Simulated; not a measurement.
# C4H5F5O: results and run times by method

C4H5F5O has 15 atoms, and is taken here with a charge of −1 and with spin multiplicity 2. A run at the ωB97/cc-pVTZ level (370 basis functions) finished in 44 s, on one NVIDIA H100 GPU and 4 threads of an AMD EPYC 7R13 (Zen 3). Every run below took under a minute.

Neighbour distances: C–F 1.33 to 1.38 Å, C–O 1.37 to 1.39 Å, C–C 1.51 to 1.52 Å, C–H 1.09 Å. Single points, computed with an electronic-structure code. Settings: restricted open-shell.

| Method | Basis | Energy (hartree) | Wall time | Hardware | Notes |
| --- | --- | --- | --- | --- | --- |
| ωB97 | cc-pVTZ (370 functions) | −729.91623 | 44 s | 1 × NVIDIA H100 + 4 threads, AMD EPYC 7R13 (Zen 3) |  |
| ωB97X | def2-SVP (165 functions) | −729.00260 | 29 s | 4 threads, AMD EPYC 7R13 (Zen 3) | density fitting; also forces |

No cost ratio is given, since the runs differ in hardware and settings.

The ωB97/cc-pVTZ run was launched with `dft run in.yaml --threads 4 --pin off --events-out ev --progress --plain --max-ram 66560MiB --backend cuda --devices 0, --max-vram 37GiB`.

Times are wall-clock times, each measured once on a shared host, where other jobs can slow it. Other jobs may have used the GPU too. The program was a development build of December 2026, and later builds may differ in speed. Unless noted, its times include a search for a lower state from other starts. The results hold for the settings shown, and need not be converged.
